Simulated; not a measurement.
# The cost of calculations on Cu3As

The system is a crystal of composition Cu3As. A run at the r²SCAN level (4 atoms, 6×6×6 k mesh) needed 6.7 s, on 1 thread of an Arm Neoverse V2. Every run below took under five minutes.

Cell: 4 atoms, space group Fm-3m, edges of 4.226 Å, angles of 60°, 13.35 Å³ per atom. Single points with forces and stress, run with an electronic-structure code. Settings: no spin polarisation.
- PBE (plane waves to 420 eV with PAW; 8×8×8 mesh; also fields on a grid): 1.5 s on 2 threads of an Intel Xeon Platinum 8581C (Emerald Rapids); no gap, pressure 1.6 GPa
- r²SCAN (plane waves to 500 eV with PAW; 6×6×6 mesh): 6.7 s on 1 thread of an Arm Neoverse V2; no gap, pressure −2.8 GPa

No cost ratio is given, since the runs differ in hardware and settings.

The starting cell is the same as above. Relaxation of cell and atoms, run with an electronic-structure code. Further output: fields on a grid. Settings: plane waves to 500 eV with PAW; a 12×12×12 k mesh; no spin polarisation. r²SCAN took 1.9 min on 1 thread of an Arm Neoverse V2. Result: relaxed volume 13.01 Å³/atom, no gap.

The r²SCAN (single point) run was launched with `dft run input.yaml --threads 1 --pin off --max-ram 2560MiB --backend cpu --events-out ev --progress --plain --runs-dir out`.

Times are wall-clock times, each measured once on a shared host, where other jobs can slow it. The program was a development build of December 2026, and later builds may differ in speed. Results belong to these settings; their convergence is not shown here.
